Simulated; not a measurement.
# GeNO at 14 levels of theory: results, times and hardware

GeNO has 3 atoms, and is taken here as neutral and with spin multiplicity 2. A run at the CCSDT(Q)/cc-pVTZ level (103 basis functions) took 2.4 min, on one NVIDIA H100 GPU and 2 threads of an AMD EPYC 7R13 (Zen 3).

Neighbour distances: Ge–N 1.96 Å, N–O 1.19 Å. Single points, computed with an electronic-structure code.

| Method | Basis | Energy (hartree) | Correlation energy (hartree) | Wall time | Hardware | Notes |
| --- | --- | --- | --- | --- | --- | --- |
| PBE | cc-pVTZ (103 functions) | −2206.51531 | – | 15 s | 1 × NVIDIA H100 + 2 threads, AMD EPYC 7R13 (Zen 3) | unrestricted |
| r²SCAN | cc-pVTZ (103 functions) | −2206.87843 | – | 15 s | 1 × NVIDIA H100 + 2 threads, AMD EPYC 7R13 (Zen 3) | unrestricted |
| HF | cc-pVTZ (103 functions) | −2204.66643 | – | 26 s | 1 thread, AMD EPYC 7R13 (Zen 3) | unrestricted |
| B3LYP | cc-pVTZ (103 functions) | −2206.99582 | – | 13 s | 1 × NVIDIA H100 + 2 threads, AMD EPYC 7R13 (Zen 3) | unrestricted |
| PBE0 | cc-pVTZ (103 functions) | −2206.54337 | – | 11 s | 1 × NVIDIA H100 + 2 threads, AMD EPYC 7R13 (Zen 3) | unrestricted |
| ωB97M-V | cc-pVTZ (103 functions) | −2206.79637 | – | 17 s | 1 × NVIDIA H100 + 2 threads, AMD EPYC 7R13 (Zen 3) | unrestricted |
| B2PLYP | cc-pVTZ (103 functions) | −2206.44606 | – | 16 s | 1 × NVIDIA H100 + 2 threads, AMD EPYC 7R13 (Zen 3) | 16 frozen orbitals; unrestricted |
| RPA@PBE | cc-pVTZ (103 functions) | −2205.39258 | −0.82354 | 18 s | 1 × NVIDIA H100 + 2 threads, AMD EPYC 7R13 (Zen 3) | 16 frozen orbitals; unrestricted |
| BCCD | cc-pVDZ (55 functions) | −2204.94859 | −0.44422 | 6.0 s | 1 thread, Intel Xeon at 2.5 GHz | 16 frozen orbitals; restricted open-shell; no search from other starts |
| CCSDT(Q) | cc-pVTZ (103 functions) | −2205.18780 | −0.52134 | 2.4 min | 1 × NVIDIA H100 + 2 threads, AMD EPYC 7R13 (Zen 3) | 16 frozen orbitals; unrestricted |

No ratio to PBE/cc-pVTZ is drawn for the higher levels, because of different hardware or settings or searches for a lower state. ⟨S²⟩ of the unrestricted determinant reaches 1.66, against 0.75 for a pure spin state. The T1 diagnostic reaches 0.091, so coupled cluster is less dependable here than usual. A busy host probably lengthened several of these runs.

Neighbour distances at the start: Ge–N 1.74 Å, N–O 1.19 Å. Geometry optimisations, computed with an electronic-structure code. Settings: def2-TZVPP (110 functions); unrestricted.

| Method | Energy (hartree) | Correlation energy (hartree) | Dipole (D) | Wall time | Hardware | Notes |
| --- | --- | --- | --- | --- | --- | --- |
| PBE-D4 | −2206.51674 | – | 1.86 | 4.1 s | 2 threads, AMD EPYC 9R45 (Zen 5) |  |
| r²SCAN-D4 | −2206.87634 | – | 1.77 | 8.6 s | 2 threads, AMD EPYC 9R45 (Zen 5) |  |
| B3LYP-D4 | −2206.99489 | – | 2.28 | 6.6 s | 2 threads, AMD EPYC 9R45 (Zen 5) |  |
| B2PLYP | −2206.48722 | – | – | 27 s | 2 threads, AMD EPYC 9R45 (Zen 5) | 11 frozen orbitals |
| MP2 | −2205.24493 | −0.60407 | – | 39 s | 2 threads, Arm Neoverse V2 | 11 frozen orbitals |

No ratio to PBE-D4 is drawn for the higher levels, because of different hardware or settings or possibly different numbers of steps. ⟨S²⟩ of the unrestricted determinant reaches 1.47, against 0.75 for a pure spin state.

The CCSDT(Q)/cc-pVTZ run was launched with `dft run in.yaml --threads 2 --pin off --events-out ev --progress --plain --max-ram 24576MiB --backend cuda --devices 0, --max-vram 18GiB`.

Times are wall-clock times, each measured once on a host shared with other jobs, which makes it rough. Other jobs may have used the GPU too. The times of the program are those of a development build of December 2026. Unless noted, its times include a search for a lower state from other starts. Results belong to these settings; their convergence is not shown here.
